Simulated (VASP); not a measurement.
# KFeF3 at 2 levels of theory: results, times and hardware

The system is a periodic cell of composition KFeF3. A run at the r²SCAN level (10 atoms, 2×1×2 k mesh) took 20 min in VASP, with 1 MPI rank on an Intel Xeon Platinum 8375C (Ice Lake).

Cell: 5 atoms, edges of 4.223 Å, angles of 90°, 15.06 Å³ per atom. Single point with forces, stress, populations and fields on a grid, run with VASP 6.6.1. Settings: plane waves to 600 eV with PAW (F, Fe, K_sv); a 4×4×4 k mesh; spin-polarised. PBE+U (U = 4 eV on Fe) took 2.2 min with 1 MPI rank on an Intel Xeon. Result: gap 2.62 eV, pressure −1.8 GPa, largest force 0.361 eV/Å, net moment 4.00 μB.

Another cell: 10 atoms, edges of 5.832, 5.852 and 5.832 Å, angles of 59.9°, 60.2° and 59.9°, 14.08 Å³ per atom. Single point with forces, stress and populations, computed with VASP 6.6.1. Settings: plane waves to 660 eV with PAW (F, Fe, K_sv); a 2×1×2 k mesh; spin-polarised. r²SCAN took 20 min with 1 MPI rank on an Intel Xeon Platinum 8375C (Ice Lake). Result: gap 1.08 eV, pressure −1.0 GPa, largest force 0.479 eV/Å.

The time of r²SCAN includes a first step with PBE, which took 11 min.

Each step of the r²SCAN run was launched with `mpirun -np 1 vasp_std > vasp.out`.

Each time is the wall time of a single run on a host shared with other jobs, which makes it rough. Gaps are read on the k mesh, which can miss the band edges. The 2×1×2 mesh is coarse, and a denser one would cost more. Results belong to these settings; their convergence is not shown here.
